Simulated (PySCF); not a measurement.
# C3H6Cl2O: results and run times by method

C3H6Cl2O (SMILES CC(O)C(Cl)Cl) has 12 atoms, and is taken here as neutral and with spin multiplicity 1. An NMR calculation at the PBE0/pcSseg-1 level (146 basis functions) finished in 21 s in PySCF, on 1 thread of an Arm Neoverse V1. Every run below took under a minute.

Neighbour distances include: C–Cl 1.77 to 1.79 Å, C–O 1.40 Å, C–C 1.52 to 1.54 Å, O–H 0.97 Å. NMR calculations, run with PySCF 2.14.0 (with in-house routines). Settings: density fitting. Hardware for each run: 1 thread of an Arm Neoverse V1.
- PBE (pcseg-1, 122 functions; continuum solvent, cyclohexane): 9.9 s; mean C shielding 123.6 ppm, mean H shielding 29.10 ppm, HOMO–LUMO gap 5.52 eV
- PBE0 (pcSseg-1, 146 functions; also field gradients and fields on a grid): 21 s; mean C shielding 122.9 ppm, mean H shielding 29.11 ppm, HOMO–LUMO gap 8.31 eV
- mPW1PW91 (pcSseg-1, 146 functions): 17 s; mean C shielding 121.9 ppm, mean H shielding 29.16 ppm, HOMO–LUMO gap 8.34 eV

No ratio to PBE/pcseg-1 is drawn for PBE0/pcSseg-1 or mPW1PW91/pcSseg-1, since the runs differ in settings.

Each time is the wall time of a single run on a shared host, where other jobs can slow it. Results belong to these settings; their convergence is not shown here.
